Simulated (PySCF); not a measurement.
# How long does B3LYP take for C5H5Cl3GdN?

C5H5Cl3GdN has 15 atoms, and is taken here as neutral and with spin multiplicity 1. A run at the B3LYP level (196 basis functions) finished in 17 s in PySCF, on 4 threads of an Arm Neoverse V2, building on an earlier run. Every run below took under a minute.

Neighbour distances include: Gd–Cl 2.53 to 2.54 Å, Gd–N 2.48 Å, Gd–C 3.37 Å, C–N 1.35 Å. Single points with forces, run with PySCF 2.14.0. Settings: Gd lcecp-1-SVP with ECP53, Cl def2-SVP, N def2-SVP, C def2-SVP, H def2-SVP (196 functions); density fitting; 7 f electrons in the core, outside the multiplicity; started from an earlier run. Each run used 4 threads of an Arm Neoverse V2.
- BP86: 14 s; energy −1664.68509 hartree, HOMO–LUMO gap 3.30 eV, dipole 8.32 D
- PBE: 14 s; energy −1663.63038 hartree, HOMO–LUMO gap 3.29 eV, dipole 8.31 D
- HF: 10 s; energy −1660.38956 hartree, HOMO–LUMO gap 11.95 eV, dipole 8.76 D
- B3LYP: 17 s; energy −1664.55864 hartree, HOMO–LUMO gap 5.05 eV, dipole 8.43 D

No ratio to PBE is drawn for B3LYP, because of a start from an earlier run.

The B3LYP run was launched with `OMP_NUM_THREADS=4 python run.py`.

Times are wall-clock times, each measured once on a shared host, where other jobs can slow it. The results hold for the settings shown, and need not be converged.
